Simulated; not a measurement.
# How long does HSE06 take for Ga27As26?

The system is a supercell of composition Ga27As26. A run at the HSE06 level (53 atoms, 1×1×1 shifted k mesh) needed 59 s, on one NVIDIA H100 GPU and 4 threads of an AMD EPYC 7R13 (Zen 3). Every run below took under five minutes.

Cell: 53 atoms, edges of 12.017 Å, angles of 60°, 23.15 Å³ per atom. Single points with forces, run with an electronic-structure code. Settings: spin-polarised; total moment held. Each run used one NVIDIA H100 GPU and 4 threads of an AMD EPYC 7R13 (Zen 3).
- PBE (plane waves to 420 eV with PAW (an earlier set); 2×2×2 shifted mesh): 9.4 s; no gap, largest force 0.201 eV/Å, net moment 1.00 μB
- r²SCAN (plane waves to 500 eV with PAW (an earlier set); 1×1×1 shifted mesh): 7.7 s; gap 0.29 eV, largest force 0.268 eV/Å, net moment 1.00 μB
- HSE06 (plane waves to 420 eV with PAW (an earlier set); 1×1×1 shifted mesh): 59 s; largest force 0.203 eV/Å

No ratio to PBE is drawn for r²SCAN or HSE06, since the runs differ in settings. At one k point in this cell, the results of HSE06 may be off.

Times are wall-clock times, each measured once on a shared host, where other jobs can slow it. Other jobs may have used the GPU too. The times of the program are those of a development build of December 2026. With spin, its times can include a search for a lower state. Gaps lie between the cell's highest filled and lowest empty level on the k mesh. The results hold for the settings shown, and need not be converged.
